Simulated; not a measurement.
# Timings for Si3As4: PBEsol and r²SCAN

The system is a crystal of composition Si3As4. A relaxation of cell and atoms at the r²SCAN+rVV10 level (7 atoms, 6×6×6 k mesh) needed 84 s, on 4 threads of an Arm Neoverse V2.

Starting cell: 7 atoms, space group R3m, edges of 8.321 Å, angles of 31.2°, 19.54 Å³ per atom. Relaxation of cell and atoms, computed with an electronic-structure code. Settings: plane waves to 500 eV with PAW; a 6×6×6 k mesh; no spin polarisation. r²SCAN+rVV10 took 84 s on 4 threads of an Arm Neoverse V2. Result: relaxed volume 20.04 Å³/atom, no gap.

Starting cell: 7 atoms, space group R3m, edges of 8.176 Å, angles of 33.9°, 21.62 Å³ per atom. Relaxation of cell and atoms, computed with an electronic-structure code. Settings: plane waves to 420 eV with PAW; a 6×6×6 k mesh; no spin polarisation. PBEsol took 63 s on 4 threads of an Arm Neoverse V2. Result: relaxed volume 19.54 Å³/atom, no gap.

The r²SCAN+rVV10 run was launched with `dft run input.yaml --threads 4 --pin off --max-ram 4608MiB --backend cpu --events-out ev --progress --plain --runs-dir out`.

Each time is the wall time of a single run on a host shared with other jobs, which makes it rough. The program was a development build of December 2026, and later builds may differ in speed. The results hold for the settings shown, and need not be converged.
